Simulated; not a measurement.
# C2H10SiSn: results and run times by method

C2H10SiSn (SMILES CC[SiH2][SnH3]) has 14 atoms, and is taken here as neutral and with spin multiplicity 1. A run at the CCSD(T)/def2-TZVPP level (294 basis functions) finished in 3.7 s, on one NVIDIA H100 GPU and 2 threads of an AMD EPYC 7R13 (Zen 3). Every run below took under ten seconds.

Neighbour distances include: Sn–Si 2.56 Å, Si–C 1.88 Å, C–C 1.52 Å, Sn–H 1.71 Å. Single points, computed with an electronic-structure code. Settings: core potential. Each run used one NVIDIA H100 GPU and 2 threads of an AMD EPYC 7R13 (Zen 3).

| Method | Basis | Energy (hartree) | Correlation energy (hartree) | HOMO–LUMO gap (eV) | Dipole (D) | Wall time | Notes |
| --- | --- | --- | --- | --- | --- | --- | --- |
| PBE-D4 | def2-TZVPP (294 functions) | −585.77285 | – | 5.83 | 1.39 | 2.1 s | also forces |
| r²SCAN-D4 | def2-TZVPP (294 functions) | −586.04839 | – | 6.38 | 1.40 | 2.1 s | also forces |
| PBE0-D4 | def2-TZVPP (294 functions) | −585.83499 | – | 7.64 | – | 1.6 s |  |
| ωB97M-V | def2-TZVPP (294 functions) | −585.90648 | – | 11.17 | 1.36 | 3.0 s | also forces |
| ωB97X-V | def2-TZVPP (294 functions) | −585.96324 | – | 11.70 | – | 2.3 s |  |
| B2PLYP | def2-TZVPP (294 functions) | −585.62694 | – | – | – | 2.1 s | 11 frozen orbitals |
| MP2 | def2-QZVPP (566 functions) | −584.95094 | −1.06933 | – | – | 3.3 s | 11 frozen orbitals |
| CCSD(T) | def2-TZVPP (294 functions) | −584.77643 | −0.90937 | – | – | 3.7 s | 11 frozen orbitals |

No ratio to PBE-D4/def2-TZVPP is drawn for the higher levels, because of different settings or a GPU on a shared host.

The CCSD(T)/def2-TZVPP run was launched with `dft run in.yaml --threads 2 --pin off --events-out ev --progress --plain --max-ram 22528MiB --backend cuda --devices 0, --max-vram 18GiB`.

Each time is the wall time of a single run on a shared host, where other jobs can slow it. Other jobs may have used the GPU too. The program was a development build of December 2026, and later builds may differ in speed. Unless noted, its times include a search for a lower state from other starts. Results belong to these settings; their convergence is not shown here.
